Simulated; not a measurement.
# Timings for ScAl3: PBE and r²SCAN

The system is a crystal of composition ScAl3. A relaxation of cell and atoms at the r²SCAN level (4 atoms, 16×16×16 k mesh) took 3.7 min, on 1 thread of an Arm Neoverse V2.

Starting cell: 4 atoms, space group I4/mmm, edges of 5.260 Å, angles of 135°, 135° and 65.5°, 17.92 Å³ per atom. Relaxations of cell and atoms, run with an electronic-structure code. Settings: a 16×16×16 k mesh; no spin polarisation.
- PBE (plane waves to 420 eV with PAW): 4.0 min on 1 thread of an Intel Xeon at 2.5 GHz (Skylake/Cascade Lake); relaxed volume 17.84 Å³/atom, no gap
- r²SCAN (plane waves to 500 eV with PAW): 3.7 min on 1 thread of an Arm Neoverse V2; relaxed volume 17.57 Å³/atom, no gap

No ratio is drawn from the two times, since the runs differ in hardware and settings.

The r²SCAN run was launched with `dft run input.yaml --threads 1 --pin off --max-ram 3072MiB --backend cpu --events-out ev --progress --plain --runs-dir out`.

Times are wall-clock times, each measured once on a shared host, where other jobs can slow it. The times of the program are those of a development build of December 2026. The results hold for the settings shown, and need not be converged.
